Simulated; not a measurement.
# What PBE and B3LYP cost for AlGe23H32

AlGe23H32 has 56 atoms, and is taken here with a charge of +1 and with spin multiplicity 1. A run at the B3LYP-D4/def2-SVP level (914 basis functions) took 20 s, on one NVIDIA H100 GPU and 11 threads of an AMD EPYC 7R13 (Zen 3), building on an earlier run.

Neighbour distances: Ge–Ge 2.45 to 2.50 Å, Al–Ge 2.47 to 2.55 Å, Ge–H 1.56 to 1.57 Å. Single points, computed with an electronic-structure code. Settings: def2-SVP (914 functions); no search from other starts; density fitting. Each run used one NVIDIA H100 GPU and 11 threads of an AMD EPYC 7R13 (Zen 3).

| Method | Energy (hartree) | HOMO–LUMO gap (eV) | Wall time | Notes |
| --- | --- | --- | --- | --- |
| PBE-D4 | −48019.66308 | 0.27 | 17 s | started from an earlier run |
| B3LYP-D4 | −48028.16409 | 1.14 | 20 s | started from an earlier run |
| PBE0-D4 | −48020.96681 | 1.38 | 27 s |  |

No ratio to PBE-D4 is drawn for B3LYP-D4 or PBE0-D4, because of different settings or a start from an earlier run.

The B3LYP-D4 run was launched with `dft run in.yaml --threads 11 --pin off --events-out ev --progress --plain --max-ram 174080MiB --backend cuda --devices 0, --max-vram 75GiB`.

Each time is the wall time of a single run on a shared host, where other jobs can slow it. The times of the program are those of a development build of December 2026. The results hold for the settings shown, and need not be converged.
